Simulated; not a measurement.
# Timings for C5H5NO2: r²SCAN, CCSD(T) and more

C5H5NO2 (SMILES N=c1ccoc(O)c1) has 13 atoms, and is taken here as neutral and with spin multiplicity 1. A run at the CCSD(T)/def2-SVP level (137 basis functions) took 74 s, on 2 threads of an Arm Neoverse V1.

Neighbour distances include: C–O 1.34 to 1.37 Å, C–N 1.29 Å, C–C 1.34 to 1.47 Å, O–H 0.97 Å. Single points, computed with an electronic-structure code. Each run used 2 threads of an Arm Neoverse V1.

| Method | Basis | Energy (hartree) | Correlation energy (hartree) | Wall time | Notes |
| --- | --- | --- | --- | --- | --- |
| MP2 | def2-TZVPP (318 functions) | −397.98333 | −1.44040 | 20 s | 8 frozen orbitals |
| CCSD(T) | def2-SVP (137 functions) | −397.33083 | −1.25044 | 74 s | 8 frozen orbitals |

No ratio is drawn from the two times, since the runs differ in settings.

Another geometry was used too. Neighbour distances include: C–O 1.34 to 1.36 Å, C–N 1.27 Å, C–C 1.33 to 1.46 Å, O–H 0.97 Å. Single point, run with an electronic-structure code. Settings: def2-SVP (137 functions); no search from other starts. r²SCAN-D4 took 4.8 s on 2 threads of an Arm Neoverse V1. Result: energy −398.19231 hartree, HOMO–LUMO gap 4.21 eV.

The CCSD(T)/def2-SVP run was launched with `dft run input.yaml --threads 2 --pin off --max-ram 5220MiB --events-out events.jsonl --progress --plain --runs-dir runs`.

Times are wall-clock times, each measured once on a host shared with other jobs, which makes it rough. The times of the program are those of a development build of December 2026. Unless noted, its times include a search for a lower state from other starts. Results belong to these settings; their convergence is not shown here.
